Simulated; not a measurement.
# AlGeH4I: results and run times by method

AlGeH4I (SMILES [AlH2-]1[GeH2][I+]1) has 7 atoms, and is taken here as neutral and with spin multiplicity 1. A run at the CCSD(T)/def2-TZVP level (159 basis functions) took 55 s, on 2 threads of an Arm Neoverse V2.

Neighbour distances include: Ge–I 2.71 Å, Al–I 2.77 Å, Al–Ge 2.47 Å, Ge–H 1.54 Å. Single points, run with an electronic-structure code. Settings: core potential. Each one ran with 2 threads of an Arm Neoverse V2.
- PBE0 (def2-TZVPD, 192 functions; also forces): 7.2 s; energy −2619.22078 hartree, HOMO–LUMO gap 5.59 eV, dipole 1.36 D
- CCSD(T) (def2-TZVP, 159 functions; 18 frozen orbitals): 55 s; energy −2617.16364 hartree, correlation energy −0.84886 hartree

No ratio is drawn from the two times, since the runs differ in settings.

The CCSD(T)/def2-TZVP run was launched with `dft run input.yaml --threads 2 --pin off --max-ram 4350MiB --events-out events.jsonl --progress --plain --runs-dir runs`.

Each time is the wall time of a single run on a host shared with other jobs, which makes it rough. The times of the program are those of a development build of December 2026. Unless noted, its times include a search for a lower state from other starts. The results hold for the settings shown, and need not be converged.
